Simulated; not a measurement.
# AlSi64 at 2 levels of theory: results, times and hardware

The system is a supercell of composition AlSi64 with a charge of +4 per cell. A run at the HSE06 level (65 atoms, 1×1×1 shifted k mesh) took 20 s, on one NVIDIA GB200 GPU and 8 threads of an Arm Neoverse V2. Every run below took under a minute.

Cell: 65 atoms, edges of 10.866 Å, angles of 90°, 19.74 Å³ per atom. Single point with forces, populations and analysis of states, run with an electronic-structure code. Settings: plane waves to 420 eV with PAW; a 1×1×1 shifted k mesh; spin-polarised; symmetry off. HSE06 took 20 s on one NVIDIA GB200 GPU and 8 threads of an Arm Neoverse V2. Result: largest force 0.116 eV/Å.

At one k point in this cell, the results of HSE06 may be off.

Starting cell: 65 atoms, edges of 10.866 Å, angles of 90°, 19.74 Å³ per atom. Its atoms' positions may differ from those above. Relaxation of the atoms, run with an electronic-structure code. Further output: populations. Settings: plane waves to 420 eV with PAW; a 1×1×1 shifted k mesh; spin-polarised; symmetry off. PBEsol took 4.0 s on one NVIDIA GB200 GPU and 8 threads of an Arm Neoverse V2. Result: gap 0.03 eV, net moment 0.67 μB.

The HSE06 run was launched with `dft run in.yaml --threads 8 --pin off --max-ram 118750MiB --runs-dir r --events-out ev --progress --plain --backend cuda --devices 0, --max-vram 170GiB`.

Each time is the wall time of a single run on a host shared with other jobs, which makes it rough. Other jobs may have used the GPU too. The program was a development build of December 2026, and later builds may differ in speed. With spin, its times can include a search for a lower state. Gaps lie between the cell's highest filled and lowest empty level on the k mesh. Results belong to these settings; their convergence is not shown here.
